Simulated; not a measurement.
# C2H7NOSn: results and run times by method

C2H7NOSn (SMILES CO[C](=N)[SnH3]) has 12 atoms, and is taken here as neutral and with spin multiplicity 1. A run at the CCSD(T)/def2-TZVPP level (272 basis functions) needed 9.5 min, on 4 threads of an AMD EPYC. Every run below took under ten minutes.

Neighbour distances include: Sn–C 2.16 Å, C–O 1.35 to 1.42 Å, C–N 1.26 Å, Sn–H 1.70 to 1.71 Å. Single points, run with an electronic-structure code. Settings: core potential. Each run used 4 threads of an AMD EPYC.

| Method | Basis | Energy (hartree) | Correlation energy (hartree) | HOMO–LUMO gap (eV) | Dipole (D) | Wall time | Notes |
| --- | --- | --- | --- | --- | --- | --- | --- |
| PBE-D4 | def2-TZVPP (272 functions) | −424.48317 | – | 5.29 | 2.40 | 6.0 s | also forces |
| r²SCAN-D4 | def2-TZVPP (272 functions) | −424.69740 | – | 5.80 | 2.41 | 8.5 s | also forces |
| B3LYP-D4 | def2-TZVPP (272 functions) | −424.82592 | – | 7.24 | 2.37 | 12 s | also forces |
| PBE0-D4 | def2-TZVPP (272 functions) | −424.50106 | – | 7.72 | – | 7.0 s |  |
| ωB97X-V | def2-TZVPP (272 functions) | −424.64796 | – | 12.10 | – | 15 s |  |
| B2PLYP | def2-TZVPP (272 functions) | −424.35425 | – | – | – | 14 s | 8 frozen orbitals |
| MP2 | def2-QZVPP (520 functions) | −423.88750 | −1.37400 | – | – | 56 s | 8 frozen orbitals |
| CCSD(T) | def2-TZVPP (272 functions) | −423.68297 | −1.18086 | – | – | 9.5 min | 8 frozen orbitals |

On like hardware and at like settings, r²SCAN-D4/def2-TZVPP took about 1.4 times as long as PBE-D4/def2-TZVPP, and B3LYP-D4/def2-TZVPP about 1.9 times. No ratio to PBE-D4/def2-TZVPP is drawn for the other higher levels, since the runs differ in settings.

The CCSD(T)/def2-TZVPP run was launched with `dft run in.yaml --threads 4 --pin off --events-out ev --progress --plain --max-ram 10444MiB`.

Times are wall-clock times, each measured once on a shared host, where other jobs can slow it. The times of the program are those of a development build of December 2026. Unless noted, its times include a search for a lower state from other starts. Results belong to these settings; their convergence is not shown here.
